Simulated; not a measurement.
What RPBE and PBE0 cost for CH4FGeS

CH4FGeS (SMILES [CH3][Ge]([F])[SH]) has 8 atoms, and is taken here as neutral and with spin multiplicity 4, which need not be its ground state. A run at the PBE0/def2-TZVPD level (213 basis functions) finished in 17 s, on 2 threads of an Intel Xeon 6975P-C (Granite Rapids). Every run below took under a minute.

Neighbour distances include: Ge–S 2.25 Å, Ge–F 1.76 Å, Ge–C 1.96 Å, S–H 1.35 Å. Single point, computed with an electronic-structure code. Settings: def2-TZVPD (213 functions); unrestricted. PBE0 took 17 s on 2 threads of an Intel Xeon 6975P-C (Granite Rapids). Result: energy −2614.91683 hartree.

Another geometry was used too. Neighbour distances include: Ge–S 2.23 Å, Ge–F 1.76 Å, Ge–C 1.96 Å, S–H 1.34 Å. Single point with forces, run with an electronic-structure code. Settings: aug-cc-pVDZ (145 functions); unrestricted. RPBE took 7.0 s on 4 threads of an Intel Xeon Platinum 8488C (Sapphire Rapids). Result: energy −2615.23079 hartree, dipole 2.31 D.

The PBE0/def2-TZVPD run was launched with:
    dft run input.yaml --threads 2 --pin off --max-ram 4350MiB --events-out events.jsonl --progress --plain --runs-dir runs

Each time is the wall time of a single run on a host shared with other jobs, which makes it rough. The program was a development build of December 2026, and later builds may differ in speed. Unless noted, its times include a search for a lower state from other starts. The results hold for the settings shown, and need not be converged.
